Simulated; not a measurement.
# C2H6BN at 6 levels of theory: results, times and hardware

C2H6BN has 10 atoms, and is taken here as neutral and with spin multiplicity 1. A run at the CCSD(T)/def2-TZVPP level (208 basis functions) needed 81 s, on 2 threads of an Arm Neoverse V2.

Neighbour distances: C–N 1.24 to 1.25 Å, B–C 1.58 Å, C–H 1.09 Å, B–H 1.21 to 1.22 Å. Single points, computed with an electronic-structure code. Settings: def2-TZVPP (208 functions). Hardware for each run: 2 threads of an Arm Neoverse V2.
- PBE-D4: 2.3 s; energy −159.19191 hartree
- r²SCAN-D4: 4.3 s; energy −159.30330 hartree
- B3LYP-D4: 2.8 s; energy −159.42345 hartree
- PBE0-D4: 2.7 s; energy −159.20179 hartree, HOMO–LUMO gap 5.85 eV
- ωB97M-V: 8.5 s; energy −159.31299 hartree
- CCSD(T) (4 frozen orbitals): 81 s; energy −159.03799 hartree, correlation energy −0.71430 hartree

With matching settings and hardware, r²SCAN-D4 took about 1.9 times as long as PBE-D4, ωB97M-V about 3.7 times and CCSD(T) about 35 times.

The CCSD(T) run was launched with `dft run in.yaml --threads 2 --pin off --events-out ev --progress --plain --max-ram 4352MiB`.

Each time is the wall time of a single run on a shared host, where other jobs can slow it. The program was a development build of December 2026, and later builds may differ in speed. Unless noted, its times include a search for a lower state from other starts. The results hold for the settings shown, and need not be converged.
